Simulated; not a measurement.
The cost of calculations on C5H5FOSe

C5H5FOSe (SMILES O=CC1(F)CC=C[Se]1) has 13 atoms, and is taken here as neutral and with spin multiplicity 1. A run at the r²SCAN-D4/def2-SVP level (155 basis functions) finished in 2.7 s, on 4 threads of an Arm Neoverse V1. Every run below took under ten seconds.

Neighbour distances include: C–Se 1.89 to 2.02 Å, C–F 1.37 Å, C–O 1.20 Å, C–C 1.32 to 1.53 Å. Single points, run with an electronic-structure code. Each run used 4 threads of an Arm Neoverse V1.

Method     Basis                     Energy (hartree)  Wall time  Notes
r²SCAN-D4  def2-SVP (155 functions)  −2769.35300       2.7 s      no search from other starts
HF         STO-3G (58 functions)     −2735.32291       0.34 s

No ratio is drawn from the two times, since the runs differ in settings.

The r²SCAN-D4/def2-SVP run was launched with:
    dft run input.yaml --threads 4 --pin off --max-ram 7830MiB --events-out events.jsonl --progress --plain --runs-dir runs

Times are wall-clock times, each measured once on a shared host, where other jobs can slow it. The program was a development build of December 2026, and later builds may differ in speed. Unless noted, its times include a search for a lower state from other starts. Results belong to these settings; their convergence is not shown here.
